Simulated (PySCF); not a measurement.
# The cost of calculations on HgH5SO2

HgH5SO2 has 9 atoms, and is taken here with a charge of +1 and with spin multiplicity 1. A run at the TPSSh level (103 basis functions) finished in 7.4 s in PySCF, on 2 threads of an Arm Neoverse V1, building on an earlier run.

Neighbour distances: Hg–S 2.33 Å, Hg–O 2.37 Å, S–H 1.35 Å, O–H 0.97 Å. Single points with forces, computed with PySCF 2.14.0. Settings: Hg def2-SVP with ECP60, S def2-SVP, H def2-SVP, O def2-SVP (103 functions); density fitting; started from an earlier run. Each run used 2 threads of an Arm Neoverse V1.
- PBE: 5.3 s; energy −704.34694 hartree, HOMO–LUMO gap 2.22 eV
- TPSS: 7.7 s; energy −704.64229 hartree, HOMO–LUMO gap 2.43 eV
- HF: 1.8 s; energy −702.22682 hartree, HOMO–LUMO gap 10.57 eV
- TPSSh: 7.4 s; energy −704.61265 hartree, HOMO–LUMO gap 3.26 eV

No ratio to PBE is drawn for TPSS or TPSSh, because of a start from an earlier run.

The TPSSh run was launched with `OMP_NUM_THREADS=2 python run.py`.

Each time is the wall time of a single run on a host shared with other jobs, which makes it rough. Results belong to these settings; their convergence is not shown here.
